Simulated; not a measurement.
# The cost of calculations on AlSiH3O2

AlSiH3O2 (SMILES [OH][AlH][O+]=[SiH]) has 7 atoms, and is taken here with a charge of +1 and with spin multiplicity 2. A run at the CCSD(T)/def2-SVP level (79 basis functions) took 6.3 s, on 2 threads of an Arm Neoverse V1. Every run below took under ten seconds.

Neighbour distances include: Si–O 1.56 Å, Al–O 1.67 to 1.80 Å, Si–H 1.52 Å, Al–H 1.55 Å. Single points, computed with an electronic-structure code. Settings: unrestricted. Hardware for each run: 2 threads of an Arm Neoverse V1.

| Method | Basis | Energy (hartree) | Correlation energy (hartree) | Wall time | Notes |
| --- | --- | --- | --- | --- | --- |
| MP2 | def2-TZVPP (188 functions) | −682.88735 | −0.62094 | 5.7 s | 12 frozen orbitals |
| CCSD(T) | def2-SVP (79 functions) | −682.40685 | −0.52831 | 6.3 s | 12 frozen orbitals |

No cost ratio is given, since the runs differ in settings.

Another geometry was used too. Neighbour distances include: Si–O 1.55 Å, Al–O 1.62 to 1.80 Å, Si–H 1.47 Å, Al–H 1.49 Å. Single point, run with an electronic-structure code. Settings: def2-SVP (79 functions); unrestricted; no search from other starts. r²SCAN-D4 took 2.5 s on 2 threads of an Arm Neoverse V1. Result: energy −683.55359 hartree.

The CCSD(T)/def2-SVP run was launched with `dft run input.yaml --threads 2 --pin off --max-ram 4350MiB --events-out events.jsonl --progress --plain --runs-dir runs`.

Each time is the wall time of a single run on a shared host, where other jobs can slow it. The program was a development build of December 2026, and later builds may differ in speed. Unless noted, its times include a search for a lower state from other starts. The results hold for the settings shown, and need not be converged.
